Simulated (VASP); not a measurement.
# How long does r²SCAN take for NaTaS2?

The system is a crystal of composition NaTaS2. A run at the r²SCAN+U level (4 atoms, 6×6×6 k mesh) needed 46 min in VASP, with 1 MPI rank on an Intel Xeon Platinum 8488C (Sapphire Rapids).

Cell: 4 atoms, space group R-3m, edges of 7.153 Å, angles of 30.4°, 20.81 Å³ per atom. Single points with forces, stress and populations, run with VASP 6.6.1. Settings: a 6×6×6 k mesh; spin-polarised.

| Method | Basis | Gap (eV) | Pressure (GPa) | Largest force (eV/Å) | Net moment (μB) | Wall time | Hardware | Notes |
| --- | --- | --- | --- | --- | --- | --- | --- | --- |
| LDA+U | PAW (Na_pv, S, Ta_pv), 500 eV | – | −5.9 | 0.329 | 1.80 | 6.5 min | 1 MPI rank, Intel Xeon Platinum 8375C (Ice Lake) | U = 3 eV on Ta; total moment held |
| PBE+U | PAW (Na_pv, S, Ta_pv), 500 eV | none | −3.8 | 0.817 | 0.00 | 6.2 min | 1 MPI rank, Intel Xeon Platinum 8488C (Sapphire Rapids) | U = 4 eV on Ta; also fields on a grid |
| r²SCAN+U | PAW (Na_pv, S, Ta_pv), 520 eV | none | −5.8 | 0.723 | 0.00 | 46 min | 1 MPI rank, Intel Xeon Platinum 8488C (Sapphire Rapids) | U = 3 eV on Ta |

No ratio to PBE+U is drawn for r²SCAN+U, since the runs differ in settings. A busy host probably lengthened the run of PBE+U.

The r²SCAN+U run was launched with `mpirun -np 1 vasp_std > vasp.out`.

Each time is the wall time of a single run on a host shared with other jobs, which makes it rough. Results belong to these settings; their convergence is not shown here.
